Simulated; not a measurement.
# VIr: results and run times by method

The system is a crystal of composition VIr. A relaxation of cell and atoms at the r²SCAN level (4 atoms, 10×10×16 k mesh) took 58 s, on 4 threads of an Intel Xeon Platinum 8488C (Sapphire Rapids). Every run below took under five minutes.

Starting cell: 4 atoms, space group Cmmm, edges of 4.463, 4.463 and 2.805 Å, angles of 90°, 90° and 98.6°, 13.81 Å³ per atom. Relaxations of cell and atoms, computed with an electronic-structure code. Settings: a 10×10×16 k mesh; no spin polarisation.

| Method | Basis | Relaxed volume (Å³/atom) | Gap (eV) | Wall time | Hardware |
| --- | --- | --- | --- | --- | --- |
| PBE | PAW, 420 eV | 13.81 | none | 2.3 min | 1 thread, Arm Neoverse V1 |
| r²SCAN | PAW, 500 eV | 13.57 | none | 58 s | 4 threads, Intel Xeon Platinum 8488C (Sapphire Rapids) |

No ratio is drawn from the two times, since the runs differ in hardware and settings.

The r²SCAN run was launched with `dft run input.yaml --threads 4 --pin off --max-ram 8192MiB --backend cpu --events-out ev --progress --plain --runs-dir out`.

Each time is the wall time of a single run on a host shared with other jobs, which makes it rough. The times of the program are those of a development build of December 2026. The results hold for the settings shown, and need not be converged.
